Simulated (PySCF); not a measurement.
# GeSi2H7Br at 2 levels of theory: results, times and hardware

GeSi2H7Br (SMILES [GeH3][SiH2][SiH2]Br) has 11 atoms, and is taken here as neutral and with spin multiplicity 1. A TDDFT calculation at the B3LYP/def2-SVPD level (183 basis functions) needed 43 s in PySCF, on 1 thread of an Arm Neoverse N1. Every run below took under a minute.

Neighbour distances include: Si–Br 2.24 Å, Ge–Si 2.39 Å, Si–Si 2.34 Å, Ge–H 1.54 Å. TDDFT calculation with polarisability, run with PySCF 2.14.0 (with in-house routines). Settings: def2-SVPD (183 functions); density fitting; continuum solvent, chloroform. B3LYP (6 singlets) took 43 s on 1 thread of an Arm Neoverse N1. Result: lowest singlet excitation 5.50 eV, HOMO–LUMO gap 6.37 eV.

The geometry is the same as above. NMR calculation, run with PySCF 2.14.0 (with in-house routines). Settings: pcSseg-1 (165 functions); density fitting; continuum solvent, water. PBE0 took 34 s on 1 thread of an Arm Neoverse N1. Result: mean H shielding 27.14 ppm, HOMO–LUMO gap 6.95 eV.

Each time is the wall time of a single run on a shared host, where other jobs can slow it. The results hold for the settings shown, and need not be converged.
